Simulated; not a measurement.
# The cost of calculations on Lu8N8

The system is a slab of composition Lu8N8. A run at the HSE06 level (16 atoms, 6×4×1 k mesh) needed 8.1 min, on 4 threads of an Arm Neoverse V1. Every run below took under ten minutes.

Cell: 16 atoms, edges of 3.325, 4.702 and 25.636 Å, angles of 90°. Single points, computed with an electronic-structure code. Settings: plane waves to 420 eV with PAW (an earlier set); no spin polarisation. Each one ran with 4 threads of an Arm Neoverse V1.

| Method | k mesh | Gap (eV) | Largest force (eV/Å) | Wall time | Notes |
| --- | --- | --- | --- | --- | --- |
| PBEsol | 12×10×1 | none | 0.009 | 3.5 min | also forces and fields on a grid |
| HSE06 | 6×4×1 | 1.21 | – | 8.1 min |  |

No ratio is drawn from the two times, since the runs differ in settings.

The HSE06 run was launched with `dft run input.yaml --threads 4 --pin off --max-ram 10240MiB --backend cpu --events-out ev --progress --plain --runs-dir out`.

Each time is the wall time of a single run on a shared host, where other jobs can slow it. The program was a development build of December 2026, and later builds may differ in speed. Gaps lie between the cell's highest filled and lowest empty level on the k mesh. Results belong to these settings; their convergence is not shown here.
